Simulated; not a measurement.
# BHO2 at 3 levels of theory: results, times and hardware

The system is a periodic cell of composition BHO2. A relaxation of cell and atoms at the r²SCAN level (48 atoms, 4×4×4 k mesh) took 12 min, on 8 threads of an Intel Xeon at 2.5 GHz (Skylake/Cascade Lake).

Starting cell: 48 atoms, space group P2_1/c, edges of 6.753, 8.947 and 7.152 Å, angles of 90°, 93.2° and 90°, 8.99 Å³ per atom. Relaxations of cell and atoms, computed with an electronic-structure code. Settings: a 4×4×4 k mesh; no spin polarisation. Hardware for each run: 8 threads of an Intel Xeon at 2.5 GHz (Skylake/Cascade Lake).
- LDA (plane waves to 420 eV with PAW): 14 min; relaxed volume 8.23 Å³/atom, gap 6.45 eV
- PBE (plane waves to 420 eV with PAW): 19 min; relaxed volume 9.91 Å³/atom, gap 6.21 eV
- r²SCAN (plane waves to 500 eV with PAW): 12 min; relaxed volume 8.87 Å³/atom, gap 7.09 eV

No ratio to PBE is drawn for r²SCAN, since the runs differ in settings.

The r²SCAN run was launched with `dft run input.yaml --threads 8 --pin off --max-ram 22528MiB --backend cpu --events-out ev --progress --plain --runs-dir out`.

Times are wall-clock times, each measured once on a host shared with other jobs, which makes it rough. The times of the program are those of a development build of December 2026. Gaps are read on the k mesh, which can miss the band edges. Results belong to these settings; their convergence is not shown here.
